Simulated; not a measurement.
# C3H7Ge at 2 levels of theory: results, times and hardware

C3H7Ge has 11 atoms, and is taken here with a charge of +1 and with spin multiplicity 1. A run at the r²SCAN-D4/def2-SVP level (109 basis functions) needed 1.9 s, on 2 threads of an Arm Neoverse V1.

Neighbour distances: Ge–C 2.00 Å, C–C 1.35 Å, C–H 1.08 to 1.10 Å. No bond of normal length joins CH3Ge and C2H4, which come within 2.50 Å. Single points, run with an electronic-structure code. Each run used 2 threads of an Arm Neoverse V1.
- r²SCAN-D4 (def2-SVP, 109 functions; no search from other starts): 1.9 s; energy −2194.78193 hartree
- HF (STO-3G, 40 functions): 0.20 s; energy −2167.78522 hartree

No ratio is drawn from the two times, since the runs differ in settings.

The r²SCAN-D4/def2-SVP run was launched with `dft run input.yaml --threads 2 --pin off --max-ram 4350MiB --events-out events.jsonl --progress --plain --runs-dir runs`.

Each time is the wall time of a single run on a host shared with other jobs, which makes it rough. The program was a development build of December 2026, and later builds may differ in speed. Unless noted, its times include a search for a lower state from other starts. The results hold for the settings shown, and need not be converged.
